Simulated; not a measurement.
# The cost of calculations on ULaO4

The system is a periodic cell of composition ULaO4. A run at the LC-ωPBE level (6 atoms, 4×4×4 k mesh) needed 2.1 min, on 8 threads of an Arm Neoverse V2, building on an earlier run. Every run below took under five minutes.

Starting cell: 6 atoms, edges of 6.651, 6.654 and 6.654 Å, angles of 35.1°, 34.6° and 34.6°, 14.25 Å³ per atom. Relaxations at fixed volume, run with an electronic-structure code. Further output: populations. Settings: a 6×6×6 k mesh; spin-polarised; started from an earlier run. Each one ran with 8 threads of an Arm Neoverse V2.
- PBEsol+U (plane waves to 420 eV with PAW; U = 4 eV on U): 26 s; gap 1.80 eV, net moment 1.00 μB
- RPBE-D4+U (plane waves to 420 eV with PAW; U = 4 eV on U): 29 s; gap 1.82 eV, net moment 1.00 μB
- r²SCAN+U (plane waves to 500 eV with PAW; U = 2 eV on U): 79 s; gap 1.44 eV, net moment 1.00 μB

No ratio to PBEsol+U is drawn for r²SCAN+U, since the runs differ in settings.

The cell is the same as at the start above. Single points with forces, stress and populations, run with an electronic-structure code. Settings: plane waves to 420 eV with PAW; spin-polarised.
- PBE+U (6×6×6 mesh; U = 4 eV on U): 11 s on 4 threads of an Intel Xeon Gold 6455B (Sapphire Rapids); gap 1.81 eV, pressure 0.0 GPa, largest force 0.003 eV/Å, net moment 1.00 μB
- LC-ωPBE (4×4×4 mesh; started from an earlier run; also DOS): 2.1 min on 8 threads of an Arm Neoverse V2; gap 8.18 eV, pressure −7.9 GPa, largest force 0.835 eV/Å, net moment 1.00 μB

No cost ratio is given, since the runs differ in hardware and settings.

The LC-ωPBE run was launched with `dft run input.yaml --threads 8 --pin off --max-ram 12288MiB --backend cpu --events-out ev --progress --plain --runs-dir out`.

Times are wall-clock times, each measured once on a shared host, where other jobs can slow it. The times of the program are those of a development build of December 2026. With spin, its times can include a search for a lower state. Gaps are read on the k mesh, which can miss the band edges. Some runs may not have reached the lowest state. The results hold for the settings shown, and need not be converged.
